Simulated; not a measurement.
# C2H6In at 3 levels of theory: results, times and hardware

C2H6In has 9 atoms, and is taken here with a charge of −1 and with spin multiplicity 1. A run at the CCSD(T)/def2-SVPD level (120 basis functions) took 13 s, on 2 threads of an Arm Neoverse V2. Every run below took under a minute.

Neighbour distances: In–C 2.40 Å, C–C 1.54 Å, In–H 1.95 Å, C–H 1.11 to 1.12 Å. Single points, computed with an electronic-structure code. Settings: core potential. Hardware for each run: 2 threads of an Arm Neoverse V2.

| Method | Basis | Energy (hartree) | Correlation energy (hartree) | HOMO–LUMO gap (eV) | Wall time | Notes |
| --- | --- | --- | --- | --- | --- | --- |
| PBE0 | def2-TZVPD (184 functions) | −269.87031 | – | 2.88 | 3.9 s | also forces |
| MP2 | def2-TZVPPD (232 functions) | −269.09714 | −0.66784 | – | 4.5 s | 6 frozen orbitals |
| CCSD(T) | def2-SVPD (120 functions) | −268.82073 | −0.48067 | – | 13 s | 6 frozen orbitals |

No ratio to PBE0/def2-TZVPD is drawn for MP2/def2-TZVPPD or CCSD(T)/def2-SVPD, since the runs differ in settings. The highest filled level lies above zero in at least one run, where the extra charge is then held only by the finite basis.

The CCSD(T)/def2-SVPD run was launched with `dft run input.yaml --threads 2 --pin off --max-ram 4350MiB --events-out events.jsonl --progress --plain --runs-dir runs`.

Each time is the wall time of a single run on a host shared with other jobs, which makes it rough. The times of the program are those of a development build of December 2026. Unless noted, its times include a search for a lower state from other starts. Results belong to these settings; their convergence is not shown here.
